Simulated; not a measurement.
# C2H10GeN2 at 4 levels of theory: results, times and hardware

C2H10GeN2 (SMILES CC[NH][GeH2][NH2]) has 15 atoms, and is taken here as neutral and with spin multiplicity 1. A run at the RPA@PBE0/aug-cc-pVTZ level (473 basis functions) took 2.7 min, on 4 threads of an Intel Xeon at 2.5 GHz (Skylake/Cascade Lake).

Neighbour distances include: Ge–N 1.84 Å, C–N 1.45 Å, C–C 1.53 Å, Ge–H 1.54 to 1.55 Å. Single points, computed with an electronic-structure code. Each one ran with 4 threads of an Arm Neoverse V1.
- MP2 (def2-TZVPP, 312 functions; 13 frozen orbitals): 7.8 s; energy −2266.96437 hartree, correlation energy −1.04720 hartree
- CCSD(T) (def2-SVP, 138 functions; 13 frozen orbitals): 29 s; energy −2266.37866 hartree, correlation energy −0.94706 hartree

No ratio is drawn from the two times, since the runs differ in settings.

Another geometry was used too. Neighbour distances include: Ge–N 1.80 to 1.83 Å, C–N 1.45 Å, C–C 1.53 Å, Ge–H 1.50 to 1.51 Å. Single point, run with an electronic-structure code. Settings: aug-cc-pVTZ (473 functions). RPA@PBE0 (13 frozen orbitals) took 2.7 min on 4 threads of an Intel Xeon at 2.5 GHz (Skylake/Cascade Lake). Result: energy −2267.45836 hartree, correlation energy −1.54208 hartree.

Neighbour distances include: Ge–N 1.80 to 1.83 Å, C–N 1.45 Å, C–C 1.53 Å, Ge–H 1.50 to 1.51 Å. Single point, computed with an electronic-structure code. Settings: def2-SVP (138 functions); no search from other starts. r²SCAN-D4 took 2.0 s on 4 threads of an Arm Neoverse V1. Result: energy −2268.22329 hartree.

The RPA@PBE0/aug-cc-pVTZ run was launched with `dft run input.yaml --threads 4 --pin off --max-ram 10800MiB --backend cpu --events-out ev --progress --plain --runs-dir out`.

Times are wall-clock times, each measured once on a shared host, where other jobs can slow it. The program was a development build of December 2026, and later builds may differ in speed. Unless noted, its times include a search for a lower state from other starts. Results belong to these settings; their convergence is not shown here.
